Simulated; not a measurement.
# C3H7FSn: results and run times by method

C3H7FSn (SMILES [CH3][SnH2][CH]=CF) has 12 atoms, and is taken here as neutral and with spin multiplicity 1. A run at the CCSD(T)/def2-TZVPP level (272 basis functions) needed 9.9 min, on 4 threads of an AMD EPYC.

Neighbour distances include: Sn–C 2.13 to 2.14 Å, C–F 1.35 Å, C–C 1.32 Å, Sn–H 1.71 Å. Single points, run with an electronic-structure code. Settings: core potential. Hardware for each run: 4 threads of an AMD EPYC.

| Method | Basis | Energy (hartree) | Correlation energy (hartree) | HOMO–LUMO gap (eV) | Dipole (D) | Wall time | Notes |
| --- | --- | --- | --- | --- | --- | --- | --- |
| PBE-D4 | def2-TZVPP (272 functions) | −432.45931 | – | 5.21 | 0.97 | 5.5 s | also forces |
| r²SCAN-D4 | def2-TZVPP (272 functions) | −432.68340 | – | 5.67 | 1.00 | 9.0 s | also forces |
| PBE0-D4 | def2-TZVPP (272 functions) | −432.48536 | – | 7.33 | – | 9.0 s |  |
| ωB97M-V | def2-TZVPP (272 functions) | −432.57652 | – | 11.27 | 1.05 | 29 s | also forces |
| ωB97X-V | def2-TZVPP (272 functions) | −432.63194 | – | 11.66 | – | 28 s |  |
| B2PLYP | def2-TZVPP (272 functions) | −432.34061 | – | – | – | 18 s | 8 frozen orbitals |
| MP2 | def2-QZVPP (520 functions) | −431.87302 | −1.35199 | – | – | 54 s | 8 frozen orbitals |
| CCSD(T) | def2-TZVPP (272 functions) | −431.66615 | −1.15658 | – | – | 9.9 min | 8 frozen orbitals |

On like hardware and at like settings, r²SCAN-D4/def2-TZVPP took about 1.6 times as long as PBE-D4/def2-TZVPP, and ωB97M-V/def2-TZVPP about 5.3 times. No ratio to PBE-D4/def2-TZVPP is drawn for the other higher levels, since the runs differ in settings.

The CCSD(T)/def2-TZVPP run was launched with `dft run in.yaml --threads 4 --pin off --events-out ev --progress --plain --max-ram 10444MiB`.

Each time is the wall time of a single run on a host shared with other jobs, which makes it rough. The program was a development build of December 2026, and later builds may differ in speed. Unless noted, its times include a search for a lower state from other starts. The results hold for the settings shown, and need not be converged.
